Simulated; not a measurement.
# What PBE and PBE0 cost for Cu3H

Cu3H has 4 atoms, and is taken here with a charge of +1 and with spin multiplicity 2. A run at the PBE0-D4/def2-TZVP level (141 basis functions) took 5.5 s, on 4 threads of an Arm Neoverse V1, building on an earlier run. Every run below took under ten seconds.

Neighbour distances: Cu–Cu 2.29 to 2.47 Å, Cu–H 1.52 Å. Single points, run with an electronic-structure code. Settings: def2-TZVP (141 functions); unrestricted; no search from other starts; started from an earlier run. Each one ran with 4 threads of an Arm Neoverse V1.
- PBE-D4: 3.3 s; energy −4921.18027 hartree
- r²SCAN-D4: 7.5 s; energy −4921.85885 hartree
- PBE0-D4: 5.5 s; energy −4921.15978 hartree

No ratio to PBE-D4 is drawn for r²SCAN-D4 or PBE0-D4, because of a start from an earlier run.

The PBE0-D4 run was launched with `dft run in.yaml --threads 4 --pin off --events-out ev --progress --plain --max-ram 3916MiB`.

Times are wall-clock times, each measured once on a host shared with other jobs, which makes it rough. The times of the program are those of a development build of December 2026. The results hold for the settings shown, and need not be converged.
